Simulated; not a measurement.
# How long does PBE0 take for CGeISn?

CGeISn has 4 atoms, and is taken here with a charge of +1 and with spin multiplicity 3, which need not be its ground state. A run at the PBE0/def2-TZVPD level (206 basis functions) needed 2.2 min, on 1 thread of an Intel Xeon at 2.5 GHz (Skylake/Cascade Lake).

Neighbour distances include: Sn–I 3.26 Å, Ge–I 2.93 Å, C–I 2.29 Å, Sn–C 2.10 Å. Single point, run with an electronic-structure code. Settings: def2-TZVPD (206 functions); unrestricted; core potential. PBE0 took 2.2 min on 1 thread of an Intel Xeon at 2.5 GHz (Skylake/Cascade Lake). Result: energy −2626.49341 hartree.

Another geometry was used too. Neighbour distances include: Sn–I 2.87 Å, Ge–I 3.02 Å, C–I 2.36 Å, Sn–C 2.18 Å. Single point, run with an electronic-structure code. Settings: def2-SVP (98 functions); unrestricted; no search from other starts; core potential. r²SCAN-D4 took 20 s on 1 thread of an Intel Xeon at 2.5 GHz (Skylake/Cascade Lake). Result: energy −2626.62360 hartree.

The PBE0/def2-TZVPD run was launched with `dft run input.yaml --threads 1 --pin off --max-ram 2610MiB --events-out events.jsonl --progress --plain --runs-dir runs`.

Times are wall-clock times, each measured once on a shared host, where other jobs can slow it. The program was a development build of December 2026, and later builds may differ in speed. Unless noted, its times include a search for a lower state from other starts. The results hold for the settings shown, and need not be converged.
